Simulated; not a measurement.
# CH7GaSi2 at 11 levels of theory: results, times and hardware

CH7GaSi2 (SMILES [CH3][Ga]1[SiH2][SiH2]1) has 11 atoms, and is taken here as neutral and with spin multiplicity 1. A run at the CCSD(T)/def2-TZVPP level (261 basis functions) took 2.1 min, on 4 threads of an Arm Neoverse V2. Every run below took under five minutes.

Neighbour distances include: Ga–Si 2.40 to 2.41 Å, Ga–C 1.96 Å, Si–Si 2.32 Å, Si–H 1.49 to 1.50 Å. Single points, run with an electronic-structure code. Each run used 4 threads of an Arm Neoverse V2.

| Method | Basis | Energy (hartree) | Correlation energy (hartree) | HOMO–LUMO gap (eV) | Dipole (D) | Wall time | Notes |
| --- | --- | --- | --- | --- | --- | --- | --- |
| BLYP-D4 | def2-TZVPP (261 functions) | −2546.19658 | – | 2.34 | – | 2.1 s |  |
| revPBE-D4 | def2-TZVPP (261 functions) | −2545.90431 | – | 2.42 | – | 2.1 s |  |
| B97M-V | def2-TZVPP (261 functions) | −2545.63728 | – | 2.63 | – | 10 s |  |
| r²SCAN-D4 | def2-TZVPP (261 functions) | −2546.06095 | – | 2.70 | 1.98 | 5.5 s | also forces |
| HSE06-D4 | def2-TZVPP (261 functions) | −2545.59201 | – | 3.28 | – | 3.6 s |  |
| PBE0-D4 | def2-TZVPP (261 functions) | −2545.60906 | – | 4.03 | – | 3.5 s |  |
| ωB97X-V | def2-TZVPP (261 functions) | −2545.86267 | – | 8.04 | – | 8.5 s |  |
| PBE-QIDH | def2-TZVPP (261 functions) | −2545.08130 | – | – | – | 6.0 s | 20 frozen orbitals |
| MP2 | def2-QZVPP (496 functions) | −2544.02539 | −0.92994 | – | – | 19 s | 20 frozen orbitals |
| RPA@PBE | def2-TZVPP (261 functions) | −2544.10958 | −1.14484 | – | – | 4.3 s | 20 frozen orbitals |
| CCSD(T) | def2-TZVPP (261 functions) | −2543.76886 | −0.73214 | – | – | 2.1 min | 20 frozen orbitals |

At the same numerical settings on the same kind of machine, PBE-QIDH/def2-TZVPP took about 2.9 times as long as BLYP-D4/def2-TZVPP, RPA@PBE/def2-TZVPP about 2.0 times and CCSD(T)/def2-TZVPP about 60 times. No ratio to BLYP-D4/def2-TZVPP is drawn for r²SCAN-D4/def2-TZVPP or MP2/def2-QZVPP, since the runs differ in settings.

The CCSD(T)/def2-TZVPP run was launched with `dft run in.yaml --threads 4 --pin off --events-out ev --progress --plain --max-ram 10444MiB`.

Times are wall-clock times, each measured once on a host shared with other jobs, which makes it rough. The times of the program are those of a development build of December 2026. Unless noted, its times include a search for a lower state from other starts. Results belong to these settings; their convergence is not shown here.
